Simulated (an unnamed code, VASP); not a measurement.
# Timings for Al4AsN3: PBE, HSE06 and more

The system is a crystal of composition Al4AsN3. A run at the HSE06 level (8 atoms, 4×4×4 k mesh) needed 23 s in the unnamed code, on one NVIDIA H100 GPU and 2 threads of an AMD EPYC 7R13 (Zen 3).

Cell: 8 atoms, space group P-43m, edges of 4.703 Å, angles of 90°, 13.00 Å³ per atom. Single points with forces and stress, run with the unnamed code. Settings: no spin polarisation.
- PBE (plane waves to 420 eV with PAW; 6×6×6 mesh; also bands on a path): 5.2 s on 2 threads of an AMD EPYC 7R13 (Zen 3); no gap, pressure 3.5 GPa, largest force 0.286 eV/Å
- r²SCAN (plane waves to 500 eV with PAW; 4×4×4 mesh): 3.8 s on 2 threads of an Arm Neoverse V2; no gap, pressure 0.0 GPa, largest force 0.115 eV/Å
- HSE06 (plane waves to 420 eV with PAW; 4×4×4 mesh; also bands on a path): 23 s on one NVIDIA H100 GPU and 2 threads of an AMD EPYC 7R13 (Zen 3); no gap, pressure −0.3 GPa, largest force 0.161 eV/Å

No ratio to PBE is drawn for r²SCAN or HSE06, since the runs differ in hardware and settings.

Starting cell: 8 atoms, space group P-43m, edges of 4.738 Å, angles of 90°, 13.29 Å³ per atom. Relaxation of cell and atoms, run with VASP 6.6.1. Settings: plane waves to 660 eV with PAW (Al, As, N); a 6×6×6 k mesh; no spin polarisation. r²SCAN result: relaxed volume 12.99 Å³/atom, no gap.

Each step of the r²SCAN (VASP) run was launched with `mpirun -np 1 vasp_std > vasp.out`.

Times are wall-clock times, each measured once on a shared host, where other jobs can slow it. Other jobs may have used the GPU too. The times of the unnamed code are those of a development build of December 2026. The results hold for the settings shown, and need not be converged.
